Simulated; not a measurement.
# Timings for CH3GaO3: LDA, CCSD(T) and more

CH3GaO3 (SMILES O=[CH][Ga]([OH])[OH]) has 8 atoms, and is taken here as neutral and with spin multiplicity 1. A run at the CCSD(T)/def2-QZVPP level (407 basis functions) finished in 15 s, on one NVIDIA H100 GPU and 2 threads of an AMD EPYC 7R13 (Zen 3). Every run below took under a minute.

Neighbour distances include: Ga–O 1.78 Å, Ga–C 2.02 Å, C–O 1.20 Å, O–H 0.96 Å. Single points, computed with an electronic-structure code.

| Method | Basis | Energy (hartree) | Correlation energy (hartree) | HOMO–LUMO gap (eV) | Dipole (D) | Wall time | Hardware | Notes |
| --- | --- | --- | --- | --- | --- | --- | --- | --- |
| LDA | def2-TZVPP (214 functions) | −2185.60087 | – | 2.39 | – | 2.3 s | 2 threads, AMD EPYC 7R13 (Zen 3) |  |
| revPBE-D4 | def2-TZVPP (214 functions) | −2190.38695 | – | 2.53 | – | 2.9 s | 2 threads, AMD EPYC 7R13 (Zen 3) |  |
| B97M-V | def2-TZVPP (214 functions) | −2190.15020 | – | 3.08 | – | 10 s | 2 threads, AMD EPYC 7R13 (Zen 3) |  |
| r²SCAN-D4 | def2-TZVPP (214 functions) | −2190.45232 | – | 2.91 | 0.39 | 6.0 s | 2 threads, AMD EPYC 7R13 (Zen 3) | also forces |
| BHLYP-D4 | def2-TZVPP (214 functions) | −2190.43488 | – | 7.38 | – | 6.0 s | 2 threads, AMD EPYC 7R13 (Zen 3) |  |
| HSE06-D4 | def2-TZVPP (214 functions) | −2190.04265 | – | 4.16 | – | 5.5 s | 2 threads, AMD EPYC 7R13 (Zen 3) |  |
| PBE0-D4 | def2-TZVPP (214 functions) | −2190.05513 | – | 4.95 | – | 4.1 s | 2 threads, AMD EPYC 7R13 (Zen 3) |  |
| PBE-QIDH | def2-TZVPP (214 functions) | −2189.67748 | – | – | – | 9.5 s | 2 threads, AMD EPYC 7R13 (Zen 3) | 13 frozen orbitals |
| RPA@PBE | def2-TZVPP (214 functions) | −2189.18100 | −1.65670 | – | – | 9.5 s | 2 threads, AMD EPYC 7R13 (Zen 3) | 13 frozen orbitals |
| CCSD(T) | def2-TZVPP (214 functions) | −2188.74498 | −1.13664 | – | – | 2.7 s | 1 × NVIDIA H100 + 2 threads, AMD EPYC 7R13 (Zen 3) | 13 frozen orbitals |
| CCSD(T) | def2-QZVPP (407 functions) | −2189.09406 | −1.43267 | – | – | 15 s | 1 × NVIDIA H100 + 2 threads, AMD EPYC 7R13 (Zen 3) | 13 frozen orbitals |

No ratio to LDA/def2-TZVPP is drawn for the higher levels, because of different hardware or settings or possibly different loads on the hosts. A busy host probably lengthened the run of LDA/def2-TZVPP.

The CCSD(T)/def2-QZVPP run was launched with `dft run in.yaml --threads 2 --pin off --events-out ev --progress --plain --max-ram 22528MiB --backend cuda --devices 0, --max-vram 18GiB`.

Times are wall-clock times, each measured once on a host shared with other jobs, which makes it rough. Other jobs may have used the GPU too. The times of the program are those of a development build of December 2026. Unless noted, its times include a search for a lower state from other starts. Results belong to these settings; their convergence is not shown here.
